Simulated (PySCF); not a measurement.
# The cost of calculations on C5H3F2N

C5H3F2N (SMILES C=C(F)C(F)=CC#N) has 11 atoms, and is taken here as neutral and with spin multiplicity 1. A run at the B3LYP/def2-SVP level (127 basis functions) needed 7.2 s in PySCF, on 1 thread of an Intel Xeon Platinum 8259CL (Cascade Lake).

Neighbour distances: C–F 1.34 Å, C–N 1.15 Å, C–C 1.33 to 1.45 Å, C–H 1.07 to 1.08 Å. NMR calculation with field gradients, run with PySCF 2.14.0 (with in-house routines). Settings: pcSseg-1 (151 functions); density fitting; continuum solvent, water. B97-2 took 20 s on 1 thread of an Intel Xeon Platinum 8259CL (Cascade Lake). Result: mean C shielding 56.0 ppm, mean H shielding 25.82 ppm, HOMO–LUMO gap 5.02 eV.

The geometry is the same as above. Single point, run with PySCF 2.14.0 (with in-house routines). Settings: def2-SVP (127 functions); density fitting; continuum solvent, water. B3LYP took 7.2 s on 1 thread of an Intel Xeon Platinum 8259CL (Cascade Lake). Result: energy −446.37626 hartree, HOMO–LUMO gap 4.92 eV, dipole 5.40 D.

Times are wall-clock times, each measured once on a shared host, where other jobs can slow it. Results belong to these settings; their convergence is not shown here.
